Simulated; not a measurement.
# InGa3Bi4 at 2 levels of theory: results, times and hardware

The system is a crystal of composition InGa3Bi4. A run at the r²SCAN level (8 atoms, 4×4×4 k mesh) needed 12 s, on 2 threads of an Arm Neoverse V2. Every run below took under a minute.

Cell: 8 atoms, space group P-43m, edges of 6.459 Å, angles of 90°, 33.69 Å³ per atom. Single points with forces and stress, computed with an electronic-structure code. Settings: a 4×4×4 k mesh; no spin polarisation. Hardware for each run: 2 threads of an Arm Neoverse V2.
- PBE (plane waves to 420 eV with PAW; also bands on a path): 9.4 s; no gap, pressure 1.7 GPa, largest force 0.007 eV/Å
- r²SCAN (plane waves to 500 eV with PAW): 12 s; no gap, pressure 0.0 GPa, largest force 0.000 eV/Å

No ratio is drawn from the two times, since the runs differ in settings.

The r²SCAN run was launched with `dft run input.yaml --threads 2 --pin off --max-ram 3686MiB --backend cpu --events-out ev --progress --plain --runs-dir out`.

Times are wall-clock times, each measured once on a host shared with other jobs, which makes it rough. The program was a development build of December 2026, and later builds may differ in speed. Results belong to these settings; their convergence is not shown here.
